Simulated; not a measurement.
What PBE and PBE0 cost for C2H9NO

C2H9NO (SMILES CN.CO) has 13 atoms, and is taken here as neutral and with spin multiplicity 1. A geometry optimisation at the PBE0-D4/def2-TZVPP level (250 basis functions) took 51 s, on 4 threads of an Intel Xeon Platinum 8488C (Sapphire Rapids).

Neighbour distances at the start include: C–O 1.40 Å, C–N 1.47 Å, O–H 1.00 Å, N–H 1.03 Å. No bond of normal length joins CH5N and CH4O, which come within 1.80 Å. Geometry optimisations, computed with an electronic-structure code.

Method   Basis                       Energy (hartree)  Dipole (D)  Wall time  Hardware
PBE-D4   def2-SVP (101 functions)    −211.16322        3.57        5.7 s      4 threads, Arm Neoverse V2
HF       6-31G* (78 functions)       −210.25597        3.57        25 s       4 threads, Arm Neoverse V2
PBE0-D4  def2-TZVPP (250 functions)  −211.43693        3.50        51 s       4 threads, Intel Xeon Platinum 8488C (Sapphire Rapids)

No ratio to PBE-D4/def2-SVP is drawn for PBE0-D4/def2-TZVPP, since the runs differ in hardware and settings.

The PBE0-D4/def2-TZVPP run was launched with:
    dft run input.yaml --threads 4 --pin off --max-ram 10240MiB --backend cpu --events-out ev --progress --plain --runs-dir out

Times are wall-clock times, each measured once on a shared host, where other jobs can slow it. The times of the program are those of a development build of December 2026. Unless noted, its times include a search for a lower state from other starts. The results hold for the settings shown, and need not be converged.
